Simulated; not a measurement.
# Ca2TiN2 at 2 levels of theory: results, times and hardware

The system is a crystal of composition Ca2TiN2. A run at the r²SCAN level (5 atoms, 12×12×4 k mesh) took 42 s, on 1 thread of an AMD EPYC (Zen 3). Every run below took under five minutes.

Cell: 5 atoms, space group P-3m1, edges of 3.235, 3.235 and 8.731 Å, angles of 90°, 90° and 120°, 15.82 Å³ per atom. Single points with forces and stress, run with an electronic-structure code. Settings: a 12×12×4 k mesh; no spin polarisation. Hardware for each run: 1 thread of an AMD EPYC (Zen 3).

| Method | Basis | Gap (eV) | Pressure (GPa) | Largest force (eV/Å) | Wall time | Notes |
| --- | --- | --- | --- | --- | --- | --- |
| PBE | PAW, 420 eV | none | 0.0 | 0.001 | 2.8 min | also bands on a path, DOS, Bader charges, populations and fields on a grid |
| r²SCAN | PAW, 500 eV | none | −1.2 | 0.100 | 42 s |  |

No cost ratio is given, since the runs differ in settings.

The r²SCAN run was launched with `dft run input.yaml --threads 1 --pin off --max-ram 2560MiB --backend cpu --events-out ev --progress --plain --runs-dir out`.

Each time is the wall time of a single run on a shared host, where other jobs can slow it. The program was a development build of December 2026, and later builds may differ in speed. Results belong to these settings; their convergence is not shown here.
